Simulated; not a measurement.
# The cost of calculations on In32CHO47

The system is a supercell of composition In32CHO47 with a charge of −1 per cell. A run at the r²SCAN level (81 atoms, 1×1×1 k mesh) took 26 s, on 8 threads of an Intel Xeon Platinum 8488C (Sapphire Rapids). Every run below took under five minutes.

Cell: 81 atoms, edges of 10.289 Å, angles of 90°, 13.45 Å³ per atom. Single points with forces, computed with an electronic-structure code. Settings: spin-polarised; total moment held. Each run used 8 threads of an Intel Xeon Platinum 8488C (Sapphire Rapids).

| Method | Basis | k mesh | Gap (eV) | Largest force (eV/Å) | Net moment (μB) | Wall time | Notes |
| --- | --- | --- | --- | --- | --- | --- | --- |
| PBE | PAW (an earlier set), 420 eV | 2×2×2 shifted | none | 0.076 | 2.00 | 1.8 min | started from an earlier run; also populations, field gradients and analysis of states |
| r²SCAN | PAW (an earlier set), 500 eV | 1×1×1 | 0.07 | 0.278 | 2.00 | 26 s |  |

No ratio is drawn from the two times, since the runs differ in settings.

The r²SCAN run was launched with `dft run input.yaml --threads 8 --pin off --max-ram 19783MiB --backend cpu --events-out ev --progress --plain --runs-dir out`.

Each time is the wall time of a single run on a host shared with other jobs, which makes it rough. The program was a development build of December 2026, and later builds may differ in speed. With spin, its times can include a search for a lower state. Gaps lie between the cell's highest filled and lowest empty level on the k mesh. The results hold for the settings shown, and need not be converged.
